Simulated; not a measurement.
# Ta6N6O at 2 levels of theory: results, times and hardware

The system is a supercell of composition Ta6N6O. A run at the r²SCAN level (13 atoms, 4×4×3 k mesh) needed 14 s, on 4 threads of an AMD EPYC 7R43 (Zen 3). Every run below took under a minute.

Cell: 13 atoms, edges of 5.178, 5.178 and 5.792 Å, angles of 90°, 90° and 120°, 10.35 Å³ per atom. Single points with forces, computed with an electronic-structure code. Settings: no spin polarisation. Hardware for each run: 4 threads of an AMD EPYC 7R43 (Zen 3).

| Method | Basis | k mesh | Gap (eV) | Largest force (eV/Å) | Wall time |
| --- | --- | --- | --- | --- | --- |
| PBEsol | PAW (an earlier set), 420 eV | 7×7×6 | none | 0.044 | 40 s |
| r²SCAN | PAW (an earlier set), 500 eV | 4×4×3 | 0.36 | 0.094 | 14 s |

No cost ratio is given, since the runs differ in settings.

The r²SCAN run was launched with `dft run input.yaml --threads 4 --pin off --max-ram 9420MiB --backend cpu --events-out ev --progress --plain --runs-dir out`.

Times are wall-clock times, each measured once on a host shared with other jobs, which makes it rough. The program was a development build of December 2026, and later builds may differ in speed. Gaps lie between the cell's highest filled and lowest empty level on the k mesh. The results hold for the settings shown, and need not be converged.
